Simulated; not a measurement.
# The cost of calculations on CH6BNaSe

CH6BNaSe has 10 atoms, and is taken here as neutral and with spin multiplicity 1. A run at the r²SCAN-D4/def2-SVP level (105 basis functions) took 2.2 s, on 2 threads of an Arm Neoverse V2. Every run below took under ten seconds.

Neighbour distances include: Na–Se 2.81 Å, C–Se 1.97 Å, B–Se 2.17 Å, Na–C 2.96 Å. Single points, run with an electronic-structure code. Each one ran with 2 threads of an Arm Neoverse V2.

| Method | Basis | Energy (hartree) | Wall time | Notes |
| --- | --- | --- | --- | --- |
| r²SCAN-D4 | def2-SVP (105 functions) | −2629.84050 | 2.2 s | no search from other starts |
| HF | STO-3G (43 functions) | −2598.53985 | 0.18 s |  |

No ratio is drawn from the two times, since the runs differ in settings.

The r²SCAN-D4/def2-SVP run was launched with `dft run input.yaml --threads 2 --pin off --max-ram 4350MiB --events-out events.jsonl --progress --plain --runs-dir runs`.

Times are wall-clock times, each measured once on a host shared with other jobs, which makes it rough. The program was a development build of December 2026, and later builds may differ in speed. Unless noted, its times include a search for a lower state from other starts. The results hold for the settings shown, and need not be converged.
